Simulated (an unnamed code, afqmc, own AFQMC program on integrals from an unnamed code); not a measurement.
# How long does CCSD(T) take for C2H7Cl2HfNSe?

C2H7Cl2HfNSe has 14 atoms, and is taken here as neutral and with spin multiplicity 1. A run at the CCSD(T)/def2-TZVPP level (379 basis functions) needed 13 s in the unnamed code, on one NVIDIA H100 GPU and 2 threads of an AMD EPYC 7R13 (Zen 3).

Neighbour distances include: Hf–Se 2.57 Å, Hf–Cl 2.36 Å, Hf–N 1.99 Å, Hf–C 3.03 to 3.04 Å. Single points, run with the unnamed code. Settings: core potential. Each one ran with one NVIDIA H100 GPU and 2 threads of an AMD EPYC 7R13 (Zen 3).

| Method | Basis | Energy (hartree) | Correlation energy (hartree) | Wall time | Notes |
| --- | --- | --- | --- | --- | --- |
| PBE | def2-TZVP (297 functions) | −3504.58435 | – | 2.6 s | unrestricted |
| r²SCAN | def2-TZVP (297 functions) | −3505.35703 | – | 5.5 s | unrestricted |
| HF | def2-SVP (177 functions) | −3500.14503 | – | 6.0 s | unrestricted |
| B3LYP | def2-TZVP (297 functions) | −3505.56680 | – | 8.0 s | unrestricted |
| PBE0 | def2-TZVP (297 functions) | −3504.71877 | – | 11 s | unrestricted |
| ωB97M-V | def2-TZVP (297 functions) | −3505.15157 | – | 19 s | unrestricted |
| B2PLYP | def2-TZVP (297 functions) | −3504.50954 | – | 11 s | 31 frozen orbitals; unrestricted |
| MP2 | def2-QZVPP (691 functions) | −3502.31176 | −1.31091 | 7.5 s | 31 frozen orbitals |
| CCSD(T) | def2-TZVPP (379 functions) | −3502.26399 | −1.34255 | 13 s | 31 frozen orbitals |

No ratio to PBE/def2-TZVP is drawn for the higher levels, because of different settings or searches for a lower state.

The geometry is the same as above. Single point, computed with afqmc (an in-house AFQMC program). Settings: def2-SVP (177 functions); 44 correlated electrons; integrals made beforehand. AFQMC/CISD (phaseless, with the CISD trial state; statistical error 0.79 millihartree) result: energy −3501.19352 hartree.

The CCSD(T)/def2-TZVPP run was launched with `dft run in.yaml --threads 2 --pin off --events-out ev --progress --plain --max-ram 34560MiB --backend cuda --devices 0, --max-vram 37GiB`.

Each time is the wall time of a single run on a host shared with other jobs, which makes it rough. Other jobs may have used the GPU too. The times of the unnamed code are those of a development build of December 2026. Unless noted, its times include a search for a lower state from other starts. The results hold for the settings shown, and need not be converged.
